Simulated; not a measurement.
# Timings for HfTa5B4: PBE and r²SCAN

The system is a crystal of composition HfTa5B4. A run at the r²SCAN level (10 atoms, 6×6×10 k mesh) finished in 3.6 min, on 2 threads of an Intel Xeon at 2.5 GHz (Skylake/Cascade Lake).

Cell: 10 atoms, space group P4/m, edges of 6.261, 6.261 and 3.315 Å, angles of 90°, 12.99 Å³ per atom. Single points with forces, stress, Bader charges and fields on a grid, computed with an electronic-structure code. Settings: plane waves to 500 eV with PAW; a 6×6×10 k mesh; no spin polarisation. Each one ran with 2 threads of an Intel Xeon at 2.5 GHz (Skylake/Cascade Lake).
- PBE: 3.4 min; no gap, pressure −0.7 GPa, largest force 0.030 eV/Å
- r²SCAN: 3.6 min; no gap, pressure −3.5 GPa, largest force 0.046 eV/Å

No cost ratio is given, since the runs differ in settings.

The r²SCAN run was launched with `dft run input.yaml --threads 2 --pin off --max-ram 4096MiB --backend cpu --events-out ev --progress --plain --runs-dir out`.

Each time is the wall time of a single run on a host shared with other jobs, which makes it rough. The program was a development build of December 2026, and later builds may differ in speed. Results belong to these settings; their convergence is not shown here.
